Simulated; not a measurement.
# The cost of calculations on B2P3

B2P3 has 5 atoms, and is taken here as neutral and with spin multiplicity 2. A run at the CCSD(T)/def2-TZVPP level (188 basis functions) finished in 1.7 min, on 4 threads of an Arm Neoverse V1, building on an earlier run. Every run below took under five minutes.

Neighbour distances: P–P 2.32 Å, B–P 1.78 to 2.03 Å, B–B 1.60 Å. Single points, computed with an electronic-structure code. Settings: unrestricted; no search from other starts; started from an earlier run. Each run used 4 threads of an Arm Neoverse V1.
- PBE-D4 (def2-TZVP, 173 functions; also forces): 2.9 s; energy −1073.20296 hartree, dipole 0.19 D
- r²SCAN-D4 (def2-TZVP, 173 functions): 7.0 s; energy −1073.62495 hartree
- BHLYP-D4 (def2-TZVP, 173 functions): 7.0 s; energy −1073.68721 hartree
- PBE0-D4 (def2-TZVP, 173 functions): 5.5 s; energy −1073.27976 hartree
- ωB97M-V (def2-TZVP, 173 functions): 12 s; energy −1073.64479 hartree
- CCSD(T) (def2-TZVPP, 188 functions; 17 frozen orbitals): 1.7 min; energy −1072.20701 hartree, correlation energy −0.68359 hartree

No ratio to PBE-D4/def2-TZVP is drawn for the higher levels, since the runs differ in settings. ⟨S²⟩ of the unrestricted determinant reaches 0.92, against 0.75 for a pure spin state.

The CCSD(T)/def2-TZVPP run was launched with `dft run in.yaml --threads 4 --pin off --events-out ev --progress --plain --max-ram 4787MiB`.

Times are wall-clock times, each measured once on a host shared with other jobs, which makes it rough. The program was a development build of December 2026, and later builds may differ in speed. Results belong to these settings; their convergence is not shown here.
